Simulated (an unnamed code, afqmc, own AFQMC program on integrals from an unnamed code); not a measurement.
# Timings for TaNH2: PBE, CCSD(T) and more

TaNH2 has 4 atoms, and is taken here with a charge of +1 and with spin multiplicity 6, which need not be its ground state. A run at the CCSD(T)/def2-QZVPP level (198 basis functions) took 39 s in the unnamed code, on one NVIDIA H100 GPU and 1 thread of an AMD EPYC 7R13 (Zen 3).

Neighbour distances: Ta–N 1.96 Å, N–H 1.01 Å. Single points, computed with the unnamed code. Settings: unrestricted; core potential.

| Method | Basis | Energy (hartree) | Correlation energy (hartree) | Wall time | Hardware | Notes |
| --- | --- | --- | --- | --- | --- | --- |
| PBE | def2-SVP (56 functions) | −112.40301 | – | 7.0 s | 1 thread, Intel Xeon 6975P-C (Granite Rapids) |  |
| r²SCAN | def2-SVP (56 functions) | −112.45343 | – | 18 s | 1 thread, Intel Xeon 6975P-C (Granite Rapids) |  |
| HF | def2-SVP (56 functions) | −111.61190 | – | 1.4 s | 1 thread, Intel Xeon 6975P-C (Granite Rapids) |  |
| HSE06 | def2-SVP (56 functions) | −112.37426 | – | 4.6 s | 1 thread, Intel Xeon 6975P-C (Granite Rapids) |  |
| PBE0 | def2-SVP (56 functions) | −112.37768 | – | 4.0 s | 1 thread, Intel Xeon 6975P-C (Granite Rapids) |  |
| ωB97M-V | def2-SVP (56 functions) | −112.33083 | – | 14 s | 1 thread, Intel Xeon 6975P-C (Granite Rapids) |  |
| B2PLYP | def2-SVP (56 functions) | −112.19703 | – | 4.6 s | 1 thread, Intel Xeon 6975P-C (Granite Rapids) | 5 frozen orbitals |
| RPA@PBE | def2-SVP (56 functions) | −111.94203 | −0.34978 | 10 s | 1 thread, Intel Xeon 6975P-C (Granite Rapids) | 5 frozen orbitals |
| CCSD(T) | def2-SVP (56 functions) | −111.81851 | −0.20661 | 17 s | 1 thread, Intel Xeon 6975P-C (Granite Rapids) | 5 frozen orbitals |
| CCSD(T) | def2-QZVPP (198 functions) | −111.97018 | −0.27541 | 39 s | 1 × NVIDIA H100 + 1 thread, AMD EPYC 7R13 (Zen 3) | 5 frozen orbitals |
| CCSDT(Q) | def2-SVP (56 functions) | −111.81932 | −0.20742 | 62 s | 1 thread, Intel Xeon 6975P-C (Granite Rapids) | 5 frozen orbitals |

No ratio to PBE/def2-SVP is drawn for the higher levels, because of different hardware or settings or searches for a lower state. CCSDT(Q)/def2-SVP lies 0.81 millihartree below CCSD(T)/def2-SVP.

The geometry is the same as above. Single point, computed with afqmc (an in-house AFQMC program). Settings: def2-SVP (56 functions); unrestricted; 11 correlated electrons; integrals made beforehand. AFQMC/CISD (phaseless, with the CISD trial state; statistical error 0.08 millihartree) result: energy −111.81906 hartree.

The CCSD(T)/def2-QZVPP run was launched with `dft run in.yaml --threads 1 --pin off --events-out ev --progress --plain --max-ram 15360MiB --backend cuda --devices 0, --max-vram 18GiB`.

Times are wall-clock times, each measured once on a host shared with other jobs, which makes it rough. Other jobs may have used the GPU too. The unnamed code was a development build of December 2026, and later builds may differ in speed. Unless noted, its times include a search for a lower state from other starts. The results hold for the settings shown, and need not be converged.
